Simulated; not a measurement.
# What r²SCAN and CCSD(T) cost for C5H7NO

C5H7NO (SMILES OCc1cc[nH]c1) has 14 atoms, and is taken here as neutral and with spin multiplicity 1. A run at the CCSD(T)/def2-SVP level (133 basis functions) finished in 19 s, on 4 threads of an Arm Neoverse V1. Every run below took under a minute.

Neighbour distances include: C–O 1.41 Å, C–N 1.37 Å, C–C 1.38 to 1.50 Å, O–H 0.97 Å. Single points, run with an electronic-structure code. Each one ran with 4 threads of an Arm Neoverse V1.

| Method | Basis | Energy (hartree) | Correlation energy (hartree) | Wall time | Notes |
| --- | --- | --- | --- | --- | --- |
| MP2 | def2-TZVPP (315 functions) | −324.07999 | −1.25519 | 6.6 s | 7 frozen orbitals |
| CCSD(T) | def2-SVP (133 functions) | −323.56124 | −1.10102 | 19 s | 7 frozen orbitals |

No cost ratio is given, since the runs differ in settings.

Another geometry was used too. Neighbour distances include: C–O 1.42 Å, C–N 1.36 Å, C–C 1.37 to 1.50 Å, O–H 0.96 Å. Single point, run with an electronic-structure code. Settings: def2-SVP (133 functions); no search from other starts. r²SCAN-D4 took 1.6 s on 4 threads of an Arm Neoverse V1. Result: energy −324.27731 hartree.

The CCSD(T)/def2-SVP run was launched with `dft run input.yaml --threads 4 --pin off --max-ram 7830MiB --events-out events.jsonl --progress --plain --runs-dir runs`.

Times are wall-clock times, each measured once on a host shared with other jobs, which makes it rough. The program was a development build of December 2026, and later builds may differ in speed. Unless noted, its times include a search for a lower state from other starts. Results belong to these settings; their convergence is not shown here.
